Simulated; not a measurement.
# C12H24O18Sn6: results and run times by method

C12H24O18Sn6 has 60 atoms, and is taken here as neutral and with spin multiplicity 3, which need not be its ground state. A run at the PBE0-D4/def2-SVP level (696 basis functions) finished in 34 s, on one NVIDIA H100 GPU and 4 threads of an AMD EPYC 7R13 (Zen 3). Every run below took under a minute.

Neighbour distances include: Sn–Sn 3.25 Å, Sn–O 2.11 to 2.20 Å, Sn–C 2.13 Å, C–O 1.26 Å. Single points, run with an electronic-structure code. Settings: def2-SVP (696 functions); unrestricted; no search from other starts; density fitting; core potential. Each run used one NVIDIA H100 GPU and 4 threads of an AMD EPYC 7R13 (Zen 3).
- PBE-D4 (started from an earlier run): 16 s; energy −3108.76491 hartree
- PBE0-D4: 34 s; energy −3108.77155 hartree

No ratio is drawn from the two times, since the runs differ in settings.

The PBE0-D4 run was launched with `dft run in.yaml --threads 4 --pin off --events-out ev --progress --plain --max-ram 66560MiB --backend cuda --devices 0, --max-vram 37GiB`.

Each time is the wall time of a single run on a host shared with other jobs, which makes it rough. Other jobs may have used the GPU too. The times of the program are those of a development build of December 2026. The results hold for the settings shown, and need not be converged.
